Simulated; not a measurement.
Zr3H8O10 at 3 levels of theory: results, times and hardware

Zr3H8O10 has 21 atoms, and is taken here with a charge of +1 and with spin multiplicity 2. A run at the PBE0-D4/def2-SVP level (273 basis functions) finished in 57 s, on 4 threads of an Arm Neoverse V1. Every run below took under five minutes.

Neighbour distances include: Zr–Zr 3.19 to 3.50 Å, Zr–O 1.93 to 2.78 Å, O–O 1.50 to 1.51 Å, Zr–H 1.85 to 1.91 Å. Single points, run with an electronic-structure code. Settings: def2-SVP (273 functions); unrestricted; no search from other starts; core potential. Each one ran with 4 threads of an Arm Neoverse V1.

Method      Energy (hartree)  Wall time  Notes
PBE-D4      −897.10546        33 s       started from an earlier run
PBE0-D4     −896.95054        57 s
r²SCANh-D4  −897.40730        73 s       started from an earlier run

No ratio to PBE-D4 is drawn for PBE0-D4 or r²SCANh-D4, because of different settings or a start from an earlier run.

The PBE0-D4 run was launched with:
    dft run in.yaml --threads 4 --pin off --events-out ev --progress --plain --max-ram 6963MiB

Times are wall-clock times, each measured once on a shared host, where other jobs can slow it. The program was a development build of December 2026, and later builds may differ in speed. The results hold for the settings shown, and need not be converged.
